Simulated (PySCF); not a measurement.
# C4H10GeSi at 2 levels of theory: results, times and hardware

C4H10GeSi (SMILES C#C[SiH2][CH](C)[GeH3]) has 16 atoms, and is taken here as neutral and with spin multiplicity 1. An NMR calculation at the PBE0/pcSseg-1 level (183 basis functions) finished in 27 s in PySCF, on 1 thread of an Arm Neoverse V1. Every run below took under a minute.

Neighbour distances include: Ge–C 1.98 Å, Si–C 1.85 to 1.91 Å, C–C 1.20 to 1.53 Å, Ge–H 1.50 Å. NMR calculations with field gradients, run with PySCF 2.14.0 (with in-house routines). Settings: density fitting.
- revPBE (cc-pVDZ, 151 functions): 28 s on 1 thread of an Arm Neoverse V2; mean C shielding 146.2 ppm, mean H shielding 29.06 ppm, HOMO–LUMO gap 5.86 eV
- PBE0 (pcSseg-1, 183 functions): 27 s on 1 thread of an Arm Neoverse V1; mean C shielding 134.4 ppm, mean H shielding 29.05 ppm, HOMO–LUMO gap 7.86 eV

No ratio is drawn from the two times, since the runs differ in hardware and settings.

Times are wall-clock times, each measured once on a host shared with other jobs, which makes it rough. Results belong to these settings; their convergence is not shown here.
